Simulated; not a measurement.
# What PBE and MP2 cost for SnHO

SnHO has 3 atoms, and is taken here as neutral and with spin multiplicity 2. A run at the MP2/def2-TZVPP level (95 basis functions) finished in 5.7 s, on 1 thread of an Intel Xeon Platinum 8488C (Sapphire Rapids).

Neighbour distances: Sn–O 2.00 Å, O–H 0.97 Å. Single points, computed with an electronic-structure code. Settings: def2-TZVPP (95 functions); unrestricted; core potential. Hardware for each run: 1 thread of an Intel Xeon Platinum 8488C (Sapphire Rapids).
- PBE: 2.9 s; energy −290.08455 hartree
- r²SCAN: 6.9 s; energy −290.20519 hartree
- HF: 2.9 s; energy −288.84263 hartree
- B3LYP: 3.9 s; energy −290.23926 hartree
- ωB97M-V: 13 s; energy −290.09221 hartree
- MP2 (5 frozen orbitals): 5.7 s; energy −289.37553 hartree, correlation energy −0.53290 hartree

No ratio to PBE is drawn for the higher levels, because of searches for a lower state.

The MP2 run was launched with `dft run molecule.yaml --threads 1 --pin off --max-ram 3480MiB --events-out events.jsonl --progress --plain --runs-dir runs`.

Each time is the wall time of a single run on a host shared with other jobs, which makes it rough. The program was a development build of December 2026, and later builds may differ in speed. Unless noted, its times include a search for a lower state from other starts. The results hold for the settings shown, and need not be converged.
